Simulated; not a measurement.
# BSi2H7O at 11 levels of theory: results, times and hardware

BSi2H7O (SMILES O[SiH2]B[SiH3]) has 11 atoms, and is taken here as neutral and with spin multiplicity 1. A run at the CCSD(T)/def2-SVP level (99 basis functions) took 19 s, on 2 threads of an AMD EPYC. Every run below took under a minute.

Neighbour distances include: Si–O 1.65 Å, B–Si 2.00 to 2.01 Å, Si–H 1.49 to 1.50 Å, O–H 0.96 Å. Single points, computed with an electronic-structure code. Each run used 2 threads of an AMD EPYC.

| Method | Basis | Energy (hartree) | Correlation energy (hartree) | HOMO–LUMO gap (eV) | Dipole (D) | Wall time | Notes |
| --- | --- | --- | --- | --- | --- | --- | --- |
| BLYP-D4 | def2-TZVPP (244 functions) | −683.29305 | – | 2.78 | – | 12 s |  |
| revPBE-D4 | def2-TZVPP (244 functions) | −683.18571 | – | 2.74 | – | 11 s |  |
| B97M-V | def2-TZVPP (244 functions) | −683.16289 | – | 3.21 | – | 33 s |  |
| r²SCAN-D4 | def2-TZVPP (244 functions) | −683.21002 | – | 3.20 | 1.21 | 20 s | also forces |
| HSE06-D4 | def2-TZVPP (244 functions) | −682.93896 | – | 4.07 | – | 13 s |  |
| LC-ωPBE | def2-TZVPP (244 functions) | −683.07445 | – | 9.82 | – | 12 s |  |
| PBE0-D4 | def2-TZVPP (244 functions) | −682.95869 | – | 4.85 | – | 15 s |  |
| B2PLYP | def2-TZVPP (244 functions) | −682.99683 | – | – | – | 26 s | 12 frozen orbitals |
| MP2 | def2-TZVPP (244 functions) | −682.14397 | −0.58953 | – | – | 18 s | 12 frozen orbitals |
| RPA@PBE | def2-TZVPP (244 functions) | −682.56766 | −1.07148 | – | – | 25 s | 12 frozen orbitals |
| CCSD(T) | def2-SVP (99 functions) | −681.76029 | −0.54250 | – | – | 19 s | 12 frozen orbitals |

On like hardware and at like settings, B2PLYP/def2-TZVPP took about 2.3 times as long as BLYP-D4/def2-TZVPP, MP2/def2-TZVPP about 1.6 times and RPA@PBE/def2-TZVPP about 2.2 times. No ratio to BLYP-D4/def2-TZVPP is drawn for r²SCAN-D4/def2-TZVPP or CCSD(T)/def2-SVP, since the runs differ in settings.

The CCSD(T)/def2-SVP run was launched with `dft run in.yaml --threads 2 --pin off --events-out ev --progress --plain --max-ram 4352MiB`.

Each time is the wall time of a single run on a shared host, where other jobs can slow it. The times of the program are those of a development build of December 2026. Unless noted, its times include a search for a lower state from other starts. Results belong to these settings; their convergence is not shown here.
